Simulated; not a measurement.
# B2SiHOCl at 4 levels of theory: results, times and hardware

B2SiHOCl (SMILES ClBB1[O+]=[Si-]1) has 6 atoms, and is taken here as neutral and with spin multiplicity 1. A run at the MP2/def2-TZVPP level (191 basis functions) needed 6.6 s, on 1 thread of an Arm Neoverse V2.

Neighbour distances include: B–Cl 1.76 Å, Si–O 1.76 Å, B–Si 1.97 Å, B–O 1.36 Å. Single points, run with an electronic-structure code. Each one ran with 1 thread of an Arm Neoverse V2.

| Method | Basis | Energy (hartree) | Correlation energy (hartree) | HOMO–LUMO gap (eV) | Dipole (D) | Wall time | Notes |
| --- | --- | --- | --- | --- | --- | --- | --- |
| PBE0 | def2-TZVPD (212 functions) | −874.87999 | – | 3.40 | 1.86 | 12 s | also forces |
| MP2 | def2-TZVPP (191 functions) | −874.02818 | −0.69755 | – | – | 6.6 s | 13 frozen orbitals |
| CCSD(T) | def2-SVP (83 functions) | −873.53107 | −0.60864 | – | – | 4.5 s | 13 frozen orbitals |

No ratio to PBE0/def2-TZVPD is drawn for MP2/def2-TZVPP or CCSD(T)/def2-SVP, since the runs differ in settings.

Another geometry was used too. Neighbour distances include: B–Cl 1.75 Å, Si–O 1.70 Å, B–Si 1.96 Å, B–O 1.36 Å. Single point, run with an electronic-structure code. Settings: def2-SVP (83 functions); no search from other starts. r²SCAN-D4 took 2.2 s on 1 thread of an Arm Neoverse V2. Result: energy −874.76838 hartree.

The MP2/def2-TZVPP run was launched with `dft run input.yaml --threads 1 --pin off --max-ram 2610MiB --events-out events.jsonl --progress --plain --runs-dir runs`.

Times are wall-clock times, each measured once on a host shared with other jobs, which makes it rough. The program was a development build of December 2026, and later builds may differ in speed. Unless noted, its times include a search for a lower state from other starts. Results belong to these settings; their convergence is not shown here.
